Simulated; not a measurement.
# C2H6AlFS at 3 levels of theory: results, times and hardware

C2H6AlFS has 11 atoms, and is taken here as neutral and with spin multiplicity 1. A run at the CCSD(T)/def2-SVP level (108 basis functions) finished in 9.0 s, on 2 threads of an Intel Xeon Platinum 8259CL (Cascade Lake).

Neighbour distances include: Al–S 2.60 Å, C–S 1.90 Å, Al–F 1.68 Å, Al–C 1.94 to 1.95 Å. Single points, run with an electronic-structure code. Hardware for each run: 2 threads of an Intel Xeon Platinum 8259CL (Cascade Lake).
- MP2 (def2-TZVPP, 261 functions; 13 frozen orbitals): 8.1 s; energy −819.16581 hartree, correlation energy −0.86259 hartree
- CCSD(T) (def2-SVP, 108 functions; 13 frozen orbitals): 9.0 s; energy −818.60350 hartree, correlation energy −0.74014 hartree

No ratio is drawn from the two times, since the runs differ in settings.

Another geometry was used too. Neighbour distances include: Al–S 2.51 Å, C–S 1.89 Å, Al–F 1.66 Å, Al–C 1.97 to 2.00 Å. Single point, computed with an electronic-structure code. Settings: def2-SVP (108 functions); no search from other starts. r²SCAN-D4 took 2.9 s on 2 threads of an Intel Xeon Platinum 8259CL (Cascade Lake). Result: energy −819.89246 hartree, HOMO–LUMO gap 5.55 eV.

The CCSD(T)/def2-SVP run was launched with `dft run input.yaml --threads 2 --pin off --max-ram 5220MiB --events-out events.jsonl --progress --plain --runs-dir runs`.

Times are wall-clock times, each measured once on a shared host, where other jobs can slow it. The program was a development build of December 2026, and later builds may differ in speed. Unless noted, its times include a search for a lower state from other starts. The results hold for the settings shown, and need not be converged.
